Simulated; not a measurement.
# What PBE and RPA@PBE cost for Ga2H2

Ga2H2 has 4 atoms, and is taken here as neutral and with spin multiplicity 3, which need not be its ground state. A run at the RPA@PBE/cc-pVDZ level (64 basis functions) took 3.0 s, on 1 thread of an AMD EPYC 7R13 (Zen 3).

Neighbour distances: Ga–Ga 3.01 Å, Ga–H 1.86 Å. Single points, computed with an electronic-structure code. Settings: cc-pVDZ (64 functions); unrestricted. Hardware for each run: 1 thread of an AMD EPYC 7R13 (Zen 3).

| Method | Energy (hartree) | Correlation energy (hartree) | Wall time | Notes |
| --- | --- | --- | --- | --- |
| PBE | −3850.17950 | – | 1.8 s |  |
| r²SCAN | −3850.73156 | – | 5.5 s | also forces |
| HF | −3847.50901 | – | 4.6 s |  |
| B3LYP | −3850.86642 | – | 2.8 s |  |
| CAM-B3LYP | −3850.98147 | – | 3.9 s |  |
| ωB97M-V | −3850.53302 | – | 15 s | also forces |
| B2PLYP | −3849.91893 | – | 4.2 s | 28 frozen orbitals |
| RPA@PBE | −3847.72318 | −0.26062 | 3.0 s | 28 frozen orbitals |

No ratio to PBE is drawn for the higher levels, because of different settings or searches for a lower state.

The RPA@PBE run was launched with `dft run in.yaml --threads 1 --pin off --events-out ev --progress --plain --max-ram 3968MiB --backend cpu`.

Times are wall-clock times, each measured once on a host shared with other jobs, which makes it rough. The times of the program are those of a development build of December 2026. Unless noted, its times include a search for a lower state from other starts. Results belong to these settings; their convergence is not shown here.
